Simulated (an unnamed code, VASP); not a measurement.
# What PBEsol and HSE06 cost for In13Se11

The system is a supercell of composition In13Se11 with a charge of −1 per cell. A run at the HSE06 level (24 atoms, 1×1×1 shifted k mesh) finished in 11 min in VASP, with 1 MPI rank on an Intel Xeon (Emerald Rapids).

Cell: 24 atoms, edges of 7.947, 11.921 and 8.447 Å, angles of 76.4°, 76.4° and 60°, 27.79 Å³ per atom. Single points with forces and stress, run with VASP 6.6.1. Settings: no spin polarisation.

| Method | Basis | k mesh | Largest force (eV/Å) | Wall time | Hardware | Notes |
| --- | --- | --- | --- | --- | --- | --- |
| PBEsol | PAW (In_d, Se), 400 eV | 1×1×1 | 1.504 | 81 s | 1 MPI rank, AMD EPYC (Zen 5) |  |
| r²SCAN | PAW (In_d, Se), 440 eV | 1×1×1 shifted | 0.280 | 12 min | 1 MPI rank, Intel Xeon (Emerald Rapids) | symmetry off |
| HSE06 | PAW (In_d, Se), 400 eV | 1×1×1 shifted | 0.268 | 11 min | 1 MPI rank, Intel Xeon (Emerald Rapids) | PRECFOCK = Fast; symmetry off |

No ratio to PBEsol is drawn for r²SCAN or HSE06, since the runs differ in hardware and settings. The times of r²SCAN and HSE06 include a first step with PBE, which took 2.4 min and 1.9 min.

Cell: 24 atoms, edges of 7.947, 11.921 and 8.447 Å, angles of 76.4°, 76.4° and 60°, 27.79 Å³ per atom. Its atoms' positions may differ from those above. Single points with forces, run with the unnamed code. Settings: a 1×1×1 shifted k mesh; no spin polarisation. Hardware for each run: one NVIDIA H100 GPU and 2 threads of an AMD EPYC 7R13 (Zen 3).

| Method | Basis | Gap (eV) | Largest force (eV/Å) |
| --- | --- | --- | --- |
| LDA | PAW (an earlier set), 420 eV | 0.97 | 0.143 |
| r²SCAN | PAW (an earlier set), 500 eV | 1.17 | 0.284 |

Each step of the HSE06 run was launched with `mpirun -np 1 vasp_std > vasp.out`.

Each time is the wall time of a single run on a shared host, where other jobs can slow it. The unnamed code was a development build of December 2026. Gaps lie between the cell's highest filled and lowest empty level on the k mesh. The 1×1×1 mesh is coarse, and a denser one would cost more. Results belong to these settings; their convergence is not shown here.
